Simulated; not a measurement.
What r²SCAN and CCSD(T) cost for C5H6BNO

C5H6BNO (SMILES Bc1ncc(C=C)o1) has 14 atoms, and is taken here as neutral and with spin multiplicity 1. A run at the CCSD(T)/def2-SVP level (142 basis functions) took 38 s, on 2 threads of an Intel Xeon Platinum 8375C (Ice Lake). Every run below took under a minute.

Neighbour distances include: C–O 1.34 to 1.39 Å, C–N 1.32 to 1.36 Å, C–C 1.34 to 1.45 Å, B–C 1.53 Å. Single points, run with an electronic-structure code. Each one ran with 2 threads of an Intel Xeon Platinum 8375C (Ice Lake).

Method   Basis                       Energy (hartree)  Correlation energy (hartree)  Wall time  Notes
MP2      def2-TZVPP (332 functions)  −348.22022        −1.31312                      15 s       8 frozen orbitals
CCSD(T)  def2-SVP (142 functions)    −347.67950        −1.16532                      38 s       8 frozen orbitals

No ratio is drawn from the two times, since the runs differ in settings.

Another geometry was used too. Neighbour distances include: C–O 1.34 to 1.36 Å, C–N 1.32 to 1.34 Å, C–C 1.33 to 1.44 Å, B–C 1.53 Å. Single point, run with an electronic-structure code. Settings: def2-SVP (142 functions); no search from other starts. r²SCAN-D4 took 2.3 s on 2 threads of an Intel Xeon Platinum 8375C (Ice Lake). Result: energy −348.45781 hartree, HOMO–LUMO gap 3.10 eV.

The CCSD(T)/def2-SVP run was launched with:
    dft run input.yaml --threads 2 --pin off --max-ram 5220MiB --events-out events.jsonl --progress --plain --runs-dir runs

Each time is the wall time of a single run on a host shared with other jobs, which makes it rough. The times of the program are those of a development build of December 2026. Unless noted, its times include a search for a lower state from other starts. Results belong to these settings; their convergence is not shown here.
